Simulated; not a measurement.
# C3HSe: results and run times by method

C3HSe (SMILES [Se][C]1[C][CH]1) has 5 atoms, and is taken here as neutral and with spin multiplicity 2. A run at the CCSD(T)/def2-SVP level (79 basis functions) took 17 s, on 1 thread of an Arm Neoverse V1. Every run below took under a minute.

Neighbour distances: C–Se 1.76 Å, C–C 1.35 to 1.45 Å, C–H 1.09 Å. Single points, computed with an electronic-structure code. Settings: unrestricted. Hardware for each run: 1 thread of an Arm Neoverse V1.

| Method | Basis | Energy (hartree) | Correlation energy (hartree) | Dipole (D) | Wall time | Notes |
| --- | --- | --- | --- | --- | --- | --- |
| PBE0 | def2-TZVPD (177 functions) | −2515.92492 | – | 2.41 | 18 s | also forces |
| MP2 | def2-TZVPP (155 functions) | −2514.59219 | −0.67390 | – | 28 s | 12 frozen orbitals |
| CCSD(T) | def2-SVP (79 functions) | −2514.10847 | −0.61892 | – | 17 s | 12 frozen orbitals |

No ratio to PBE0/def2-TZVPD is drawn for MP2/def2-TZVPP or CCSD(T)/def2-SVP, since the runs differ in settings.

Another geometry was used too. Neighbour distances: C–Se 1.74 Å, C–C 1.36 to 1.44 Å, C–H 1.06 Å. Single point, run with an electronic-structure code. Settings: def2-SVP (79 functions); unrestricted; no search from other starts. r²SCAN-D4 took 4.2 s on 1 thread of an Arm Neoverse V1. Result: energy −2515.85942 hartree.

The CCSD(T)/def2-SVP run was launched with `dft run input.yaml --threads 1 --pin off --max-ram 2610MiB --events-out events.jsonl --progress --plain --runs-dir runs`.

Each time is the wall time of a single run on a shared host, where other jobs can slow it. The program was a development build of December 2026, and later builds may differ in speed. Unless noted, its times include a search for a lower state from other starts. The results hold for the settings shown, and need not be converged.
